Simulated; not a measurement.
# What HF and r²SCAN cost for SnSi2H4

SnSi2H4 (SMILES [H+].[H+].[SiH]1=[SiH][Sn-2]1) has 7 atoms, and is taken here as neutral and with spin multiplicity 1. A run at the r²SCAN-D4/def2-SVP level (82 basis functions) needed 4.8 s, on 1 thread of an Arm Neoverse N1. Every run below took under ten seconds.

Neighbour distances: Sn–Si 2.77 to 2.88 Å, Si–Si 2.27 Å, Si–H 1.47 to 1.54 Å. No bond of normal length joins SnSi2H2, H and H, which come within 2.25 Å. Single points, computed with an electronic-structure code. Hardware for each run: 1 thread of an Arm Neoverse N1.

| Method | Basis | Energy (hartree) | HOMO–LUMO gap (eV) | Wall time | Notes |
| --- | --- | --- | --- | --- | --- |
| r²SCAN-D4 | def2-SVP (82 functions) | −795.38192 | 1.91 | 4.8 s | no search from other starts; core potential |
| HF | STO-3G (49 functions) | −6536.48432 | – | 1.2 s |  |

No ratio is drawn from the two times, since the runs differ in settings.

The r²SCAN-D4/def2-SVP run was launched with `dft run input.yaml --threads 1 --pin off --max-ram 2610MiB --events-out events.jsonl --progress --plain --runs-dir runs`.

Each time is the wall time of a single run on a host shared with other jobs, which makes it rough. The times of the program are those of a development build of December 2026. Unless noted, its times include a search for a lower state from other starts. Results belong to these settings; their convergence is not shown here.
